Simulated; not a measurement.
# Ti34P: results and run times by method

The system is a supercell of composition Ti34P. A run at the r²SCAN level (35 atoms, 2×2×2 k mesh) needed 19 s, on 8 threads of an AMD EPYC 9R45 (Zen 5).

Cell: 35 atoms, edges of 8.818, 8.818 and 9.297 Å, angles of 90°, 90° and 120°, 17.89 Å³ per atom. Single points with forces, computed with an electronic-structure code. Settings: a 2×2×2 k mesh; no spin polarisation. Hardware for each run: 8 threads of an AMD EPYC 9R45 (Zen 5).

| Method | Basis | Gap (eV) | Largest force (eV/Å) | Wall time |
| --- | --- | --- | --- | --- |
| LDA | PAW (an earlier set), 420 eV | none | 0.135 | 6.4 s |
| PBEsol | PAW (an earlier set), 420 eV | none | 0.075 | 6.3 s |
| r²SCAN | PAW (an earlier set), 500 eV | none | 0.085 | 19 s |

No ratio to LDA is drawn for r²SCAN, since the runs differ in settings.

The r²SCAN run was launched with `dft run input.yaml --threads 8 --pin off --max-ram 19783MiB --backend cpu --events-out ev --progress --plain --runs-dir out`.

Times are wall-clock times, each measured once on a shared host, where other jobs can slow it. The times of the program are those of a development build of December 2026. The results hold for the settings shown, and need not be converged.
